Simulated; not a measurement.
Timings for C4H4F2S: r²SCAN, CCSD(T) and more

C4H4F2S (SMILES FC1=CSC(F)C1) has 11 atoms, and is taken here as neutral and with spin multiplicity 1. A run at the CCSD(T)/def2-SVP level (122 basis functions) took 30 s, on 2 threads of an Arm Neoverse V1.

Neighbour distances: C–S 1.78 to 1.85 Å, C–F 1.34 to 1.38 Å, C–C 1.34 to 1.53 Å, C–H 1.09 to 1.10 Å. Single points, computed with an electronic-structure code. Each run used 2 threads of an Arm Neoverse V1.

Method   Basis                       Energy (hartree)  Correlation energy (hartree)  Wall time  Notes
MP2      def2-TZVPP (284 functions)  −751.63597        −1.30761                      16 s       11 frozen orbitals
CCSD(T)  def2-SVP (122 functions)    −750.86592        −1.10326                      30 s       11 frozen orbitals

No cost ratio is given, since the runs differ in settings.

Another geometry was used too. Neighbour distances: C–S 1.75 to 1.84 Å, C–F 1.34 to 1.37 Å, C–C 1.33 to 1.53 Å, C–H 1.07 to 1.09 Å. Single point, computed with an electronic-structure code. Settings: def2-SVP (122 functions); no search from other starts. r²SCAN-D4 took 3.6 s on 2 threads of an Arm Neoverse V1. Result: energy −752.08139 hartree.

The CCSD(T)/def2-SVP run was launched with:
    dft run input.yaml --threads 2 --pin off --max-ram 4350MiB --events-out events.jsonl --progress --plain --runs-dir runs

Each time is the wall time of a single run on a shared host, where other jobs can slow it. The times of the program are those of a development build of December 2026. Unless noted, its times include a search for a lower state from other starts. The results hold for the settings shown, and need not be converged.
